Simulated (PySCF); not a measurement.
# C7H19Cl3Si3 at 2 levels of theory: results, times and hardware

C7H19Cl3Si3 (SMILES CC([SiH3])(Cl)CC([SiH3])(Cl)CC(C)([SiH3])Cl) has 32 atoms, and is taken here as neutral and with spin multiplicity 1. An NMR calculation at the B3LYP/6-31G* level (244 basis functions) needed 2.6 min in PySCF, on 1 thread of an Arm Neoverse N1.

Neighbour distances include: C–Cl 1.80 to 1.81 Å, Si–C 1.92 to 1.93 Å, C–C 1.52 to 1.53 Å, Si–H 1.45 to 1.47 Å. NMR calculations, run with PySCF 2.14.0 (with in-house routines). Settings: 6-31G* (244 functions); density fitting. Hardware for each run: 1 thread of an Arm Neoverse N1.
- B3LYP: 2.6 min; mean C shielding 142.1 ppm, mean H shielding 29.26 ppm, HOMO–LUMO gap 7.54 eV
- PBE0: 2.7 min; mean C shielding 147.8 ppm, mean H shielding 29.09 ppm, HOMO–LUMO gap 7.94 eV

No ratio is drawn from the two times, because of possibly different loads on the hosts.

Times are wall-clock times, each measured once on a shared host, where other jobs can slow it. Results belong to these settings; their convergence is not shown here.
